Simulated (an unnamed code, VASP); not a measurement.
# How long does HSE06 take for ZrC?

The system is a crystal of composition ZrC. A run at the HSE06 level (2 atoms, 8×8×8 k mesh) took 77 s in the unnamed code, on 2 threads of an Arm Neoverse N1.

Cell: 2 atoms, space group P-6m2, edges of 3.270, 3.270 and 2.940 Å, angles of 90°, 90° and 120°, 13.61 Å³ per atom. Single points with forces, stress, populations and fields on a grid, computed with the unnamed code. Settings: no spin polarisation. Each one ran with 2 threads of an Arm Neoverse N1.

| Method | Basis | k mesh | Gap (eV) | Pressure (GPa) | Wall time | Notes |
| --- | --- | --- | --- | --- | --- | --- |
| PBE | PAW, 420 eV | 12×12×12 | none | 0.0 | 27 s | also bands on a path, DOS and Bader charges |
| r²SCAN | PAW, 500 eV | 12×12×12 | none | −0.3 | 12 s |  |
| HSE06 | PAW, 420 eV | 8×8×8 | 0.04 | −2.5 | 77 s |  |

No ratio to PBE is drawn for r²SCAN or HSE06, since the runs differ in settings.

The cell is the same as above. Single points with forces and stress, run with VASP 6.6.1. Settings: plane waves to 520 eV with PAW (C, Zr_sv); no spin polarisation.

| Method | k mesh | Gap (eV) | Pressure (GPa) |
| --- | --- | --- | --- |
| PBEsol | 12×12×12 | none | −5.0 |
| r²SCAN | 12×12×12 | none | −0.1 |
| HSE06 | 8×8×8 | 0.04 | −2.3 |

Starting cell: 2 atoms, space group P-6m2, edges of 3.263, 3.263 and 2.946 Å, angles of 90°, 90° and 120°, 13.58 Å³ per atom. Relaxation at fixed volume, computed with the unnamed code. Settings: plane waves to 500 eV with PAW; a 12×12×12 k mesh; no spin polarisation. r²SCAN took 24 s on 2 threads of an Arm Neoverse V1. Result: no gap.

The HSE06 (unnamed code) run was launched with `dft run input.yaml --threads 2 --pin off --max-ram 2662MiB --backend cpu --events-out ev --progress --plain --runs-dir out`.

Times are wall-clock times, each measured once on a host shared with other jobs, which makes it rough. The unnamed code was a development build of December 2026, and later builds may differ in speed. Gaps are read on the k mesh, which can miss the band edges. Results belong to these settings; their convergence is not shown here.
